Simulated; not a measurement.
# C6H10N at 11 levels of theory: results, times and hardware

C6H10N (SMILES [NH4+].c1ccccc1) has 17 atoms, and is taken here with a charge of +1 and with spin multiplicity 1. A run at the CCSD(T)/def2-TZVPPD level (429 basis functions) took 36 s, on one NVIDIA H100 GPU and 2 threads of an AMD EPYC 7R13 (Zen 3). Every run below took under a minute.

Neighbour distances: C–C 1.39 Å, N–H 1.02 to 1.04 Å, C–H 1.08 Å. No bond of normal length joins NH4 and C6H6, which come within 2.21 Å. Single points, computed with an electronic-structure code.

| Method | Basis | Energy (hartree) | Correlation energy (hartree) | HOMO–LUMO gap (eV) | Wall time | Hardware | Notes |
| --- | --- | --- | --- | --- | --- | --- | --- |
| PBE-D4 | def2-TZVPPD (429 functions) | −288.91305 | – | – | 2.9 s | 1 × NVIDIA H100 + 2 threads, AMD EPYC 7R13 (Zen 3) |  |
| revPBE-D4 | def2-TZVPPD (429 functions) | −289.24404 | – | – | 2.2 s | 1 × NVIDIA H100 + 2 threads, AMD EPYC 7R13 (Zen 3) |  |
| B97M-V | def2-TZVPPD (429 functions) | −289.28739 | – | – | 3.9 s | 1 × NVIDIA H100 + 2 threads, AMD EPYC 7R13 (Zen 3) |  |
| r²SCAN-D4 | def2-TZVPPD (429 functions) | −289.11495 | – | – | 3.1 s | 1 × NVIDIA H100 + 2 threads, AMD EPYC 7R13 (Zen 3) |  |
| HF | STO-3G (45 functions) | −283.77152 | – | – | 0.61 s | 2 threads, AMD EPYC 7R13 (Zen 3) |  |
| B3LYP-D4 | def2-TZVPPD (429 functions) | −289.31548 | – | – | 2.7 s | 1 × NVIDIA H100 + 2 threads, AMD EPYC 7R13 (Zen 3) |  |
| HSE06-D4 | def2-TZVPPD (429 functions) | −288.92803 | – | – | 3.2 s | 1 × NVIDIA H100 + 2 threads, AMD EPYC 7R13 (Zen 3) |  |
| PBE0-D4 | def2-TZVPPD (429 functions) | −288.94558 | – | 6.79 | 2.9 s | 1 × NVIDIA H100 + 2 threads, AMD EPYC 7R13 (Zen 3) |  |
| B2PLYP | def2-TZVPPD (429 functions) | −289.02654 | – | – | 4.5 s | 1 × NVIDIA H100 + 2 threads, AMD EPYC 7R13 (Zen 3) | 7 frozen orbitals |
| MP2 | def2-QZVPPD (771 functions) | −288.64843 | −1.26208 | – | 6.0 s | 1 × NVIDIA H100 + 2 threads, AMD EPYC 7R13 (Zen 3) | 7 frozen orbitals |
| CCSD(T) | def2-TZVPPD (429 functions) | −288.66128 | −1.28679 | – | 36 s | 1 × NVIDIA H100 + 2 threads, AMD EPYC 7R13 (Zen 3) | 7 frozen orbitals |

No ratio to PBE-D4/def2-TZVPPD is drawn for the higher levels, because of different settings or a GPU on a shared host.

The CCSD(T)/def2-TZVPPD run was launched with `dft run in.yaml --threads 2 --pin off --events-out ev --progress --plain --max-ram 22528MiB --backend cuda --devices 0, --max-vram 18GiB`.

Each time is the wall time of a single run on a host shared with other jobs, which makes it rough. Other jobs may have used the GPU too. The times of the program are those of a development build of December 2026. Unless noted, its times include a search for a lower state from other starts. The results hold for the settings shown, and need not be converged.
